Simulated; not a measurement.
# The cost of calculations on C5HF3N2S

C5HF3N2S (SMILES N#Cc1ncc(C(F)(F)F)s1) has 12 atoms, and is taken here as neutral and with spin multiplicity 1. A run at the CCSD(T)/def2-SVP level (163 basis functions) took 3.0 min, on 2 threads of an Arm Neoverse V1. Every run below took under five minutes.

Neighbour distances include: C–S 1.72 to 1.75 Å, C–F 1.34 Å, C–N 1.17 to 1.35 Å, C–C 1.38 to 1.50 Å. Single points, run with an electronic-structure code. Hardware for each run: 2 threads of an Arm Neoverse V1.
- MP2 (def2-TZVPP, 366 functions; 15 frozen orbitals): 42 s; energy −996.95651 hartree, correlation energy −2.06495 hartree
- CCSD(T) (def2-SVP, 163 functions; 15 frozen orbitals): 3.0 min; energy −995.75272 hartree, correlation energy −1.71749 hartree

No ratio is drawn from the two times, since the runs differ in settings.

Another geometry was used too. Neighbour distances include: C–S 1.72 to 1.76 Å, C–F 1.34 Å, C–N 1.15 to 1.34 Å, C–C 1.37 to 1.49 Å. Single point, run with an electronic-structure code. Settings: def2-SVP (163 functions); no search from other starts. r²SCAN-D4 took 5.7 s on 2 threads of an Arm Neoverse V1. Result: energy −997.44355 hartree, HOMO–LUMO gap 4.00 eV.

The CCSD(T)/def2-SVP run was launched with `dft run input.yaml --threads 2 --pin off --max-ram 5220MiB --events-out events.jsonl --progress --plain --runs-dir runs`.

Each time is the wall time of a single run on a shared host, where other jobs can slow it. The program was a development build of December 2026, and later builds may differ in speed. Unless noted, its times include a search for a lower state from other starts. The results hold for the settings shown, and need not be converged.
